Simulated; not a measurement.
# How long does CCSD(T) take for C2H4Ag?

C2H4Ag (SMILES C=C.[Ag+]) has 7 atoms, and is taken here with a charge of +1 and with spin multiplicity 1. A run at the CCSD(T)/def2-TZVPPD level (198 basis functions) finished in 22 s, on 4 threads of an Arm Neoverse V2. Every run below took under a minute.

Neighbour distances: C–C 1.36 Å, C–H 1.09 Å. No bond of normal length joins Ag and C2H4, which come within 4.61 Å. Single points, run with an electronic-structure code. Settings: def2-TZVPPD (198 functions); core potential. Each run used 4 threads of an Arm Neoverse V2.
- PBE-D4: 2.6 s; energy −225.20768 hartree
- r²SCAN-D4: 3.7 s; energy −225.30060 hartree
- B3LYP-D4: 1.6 s; energy −225.37540 hartree
- PBE0-D4: 1.5 s; energy −225.20732 hartree, HOMO–LUMO gap 1.75 eV
- ωB97M-V: 4.7 s; energy −225.20447 hartree
- CCSD(T) (2 frozen orbitals): 22 s; energy −224.93511 hartree, correlation energy −0.98118 hartree

At the same numerical settings on the same kind of machine, r²SCAN-D4 took about 1.4 times as long as PBE-D4, ωB97M-V about 1.8 times and CCSD(T) about 8.3 times.

The CCSD(T) run was launched with `dft run in.yaml --threads 4 --pin off --events-out ev --progress --plain --max-ram 9574MiB`.

Each time is the wall time of a single run on a shared host, where other jobs can slow it. The program was a development build of December 2026, and later builds may differ in speed. Unless noted, its times include a search for a lower state from other starts. Results belong to these settings; their convergence is not shown here.
